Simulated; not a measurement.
# How long does CCSD(T) take for C8Ta?

C8Ta has 9 atoms, and is taken here with a charge of +1 and with spin multiplicity 1. A run at the CCSD(T)/def2-SVP level (144 basis functions) took 74 s, on 4 threads of an Arm Neoverse V2, building on an earlier run. Every run below took under five minutes.

Neighbour distances: Ta–C 1.87 to 1.95 Å, C–C 1.28 to 1.87 Å. Single points, run with an electronic-structure code. Settings: no search from other starts; core potential; started from an earlier run. Each run used 4 threads of an Arm Neoverse V2.

| Method | Basis | Energy (hartree) | Correlation energy (hartree) | HOMO–LUMO gap (eV) | Wall time | Notes |
| --- | --- | --- | --- | --- | --- | --- |
| PBE-D4 | def2-TZVP (288 functions) | −360.98341 | – | 0.28 | 3.7 s |  |
| r²SCAN-D4 | def2-TZVP (288 functions) | −361.15235 | – | 0.75 | 8.0 s |  |
| PBE0-D4 | def2-TZVP (288 functions) | −360.90012 | – | 2.11 | 6.5 s |  |
| r²SCANh-D4 | def2-TZVP (288 functions) | −361.09849 | – | 1.41 | 10 s |  |
| MP2 | def2-TZVP (288 functions) | −360.23995 | −1.55383 | – | 30 s | 8 frozen orbitals |
| RPA@PBE | def2-TZVP (288 functions) | −360.87089 | −2.29319 | – | 45 s | 8 frozen orbitals |
| CCSD(T) | def2-SVP (144 functions) | −359.70649 | −1.37369 | – | 74 s | 8 frozen orbitals |

No ratio to PBE-D4/def2-TZVP is drawn for the higher levels, because of different settings or a start from an earlier run. The T1 diagnostic reaches 0.054, so coupled cluster is less dependable here than usual.

The CCSD(T)/def2-SVP run was launched with `dft run in.yaml --threads 4 --pin off --events-out ev --progress --plain --max-ram 4787MiB`.

Times are wall-clock times, each measured once on a host shared with other jobs, which makes it rough. The program was a development build of December 2026, and later builds may differ in speed. Results belong to these settings; their convergence is not shown here.
